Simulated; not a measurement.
# CH3Cl4FMoO: results and run times by method

CH3Cl4FMoO has 11 atoms, and is taken here as neutral and with spin multiplicity 1. A run at the CCSD(T)/def2-QZVPP level (622 basis functions) took 4.5 min, on one NVIDIA H100 GPU and 2 threads of an AMD EPYC 7R13 (Zen 3). Every run below took under five minutes.

Neighbour distances include: Mo–Cl 2.29 to 2.33 Å, Mo–F 1.84 Å, Mo–O 1.80 Å, C–O 1.39 Å. Single points, run with an electronic-structure code. Settings: core potential. Hardware for each run: one NVIDIA H100 GPU and 2 threads of an AMD EPYC 7R13 (Zen 3).

| Method | Basis | Energy (hartree) | Correlation energy (hartree) | Wall time | Notes |
| --- | --- | --- | --- | --- | --- |
| PBE | def2-TZVP (299 functions) | −2123.42067 | – | 6.5 s | unrestricted |
| r²SCAN | def2-TZVP (299 functions) | −2124.18061 | – | 8.0 s | unrestricted |
| HF | def2-SVP (160 functions) | −2118.73665 | – | 18 s | unrestricted |
| B3LYP | def2-TZVP (299 functions) | −2124.40786 | – | 4.4 s | unrestricted |
| PBE0 | def2-TZVP (299 functions) | −2123.48012 | – | 5.5 s | unrestricted |
| ωB97M-V | def2-TZVP (299 functions) | −2124.05307 | – | 7.0 s | unrestricted |
| B2PLYP | def2-TZVP (299 functions) | −2123.49148 | – | 6.0 s | 27 frozen orbitals; unrestricted |
| CCSD(T) | def2-TZVPP (359 functions) | −2121.54094 | −1.88078 | 19 s | 27 frozen orbitals |
| CCSD(T) | def2-QZVPP (622 functions) | −2121.75289 | −2.02376 | 4.5 min | 27 frozen orbitals |

No ratio to PBE/def2-TZVP is drawn for the higher levels, because of different settings or searches for a lower state. ⟨S²⟩ of the unrestricted determinant reaches 0.95, against 0.00 for a pure spin state.

The CCSD(T)/def2-QZVPP run was launched with `dft run in.yaml --threads 2 --pin off --events-out ev --progress --plain --max-ram 49920MiB --backend cuda --devices 0, --max-vram 37GiB`.

Each time is the wall time of a single run on a host shared with other jobs, which makes it rough. Other jobs may have used the GPU too. The program was a development build of December 2026, and later builds may differ in speed. Unless noted, its times include a search for a lower state from other starts. The results hold for the settings shown, and need not be converged.
